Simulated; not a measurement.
How long does CCSD(T) take for C6H3NO2?

C6H3NO2 (SMILES N#Cc1cocc1C=O) has 12 atoms, and is taken here as neutral and with spin multiplicity 1. A run at the CCSD(T)/def2-SVP level (141 basis functions) finished in 71 s, on 2 threads of an Intel Xeon at 2.5 GHz (Skylake/Cascade Lake).

Neighbour distances: C–O 1.22 to 1.36 Å, C–N 1.17 Å, C–C 1.38 to 1.48 Å, C–H 1.09 to 1.13 Å. Single points, run with an electronic-structure code. Hardware for each run: 2 threads of an Intel Xeon at 2.5 GHz (Skylake/Cascade Lake).

Method   Basis                       Energy (hartree)  Correlation energy (hartree)  Wall time  Notes
MP2      def2-TZVPP (321 functions)  −434.80731        −1.56873                      41 s       9 frozen orbitals
CCSD(T)  def2-SVP (141 functions)    −434.10225        −1.36258                      71 s       9 frozen orbitals

No ratio is drawn from the two times, since the runs differ in settings.

Another geometry was used too. Neighbour distances: C–O 1.20 to 1.34 Å, C–N 1.15 Å, C–C 1.37 to 1.46 Å, C–H 1.07 to 1.11 Å. Single point, computed with an electronic-structure code. Settings: def2-SVP (141 functions); no search from other starts. r²SCAN-D4 took 6.0 s on 2 threads of an Intel Xeon at 2.5 GHz (Skylake/Cascade Lake). Result: energy −435.02771 hartree, HOMO–LUMO gap 3.64 eV.

The CCSD(T)/def2-SVP run was launched with:
    dft run input.yaml --threads 2 --pin off --max-ram 5220MiB --events-out events.jsonl --progress --plain --runs-dir runs

Times are wall-clock times, each measured once on a shared host, where other jobs can slow it. The program was a development build of December 2026, and later builds may differ in speed. Unless noted, its times include a search for a lower state from other starts. Results belong to these settings; their convergence is not shown here.
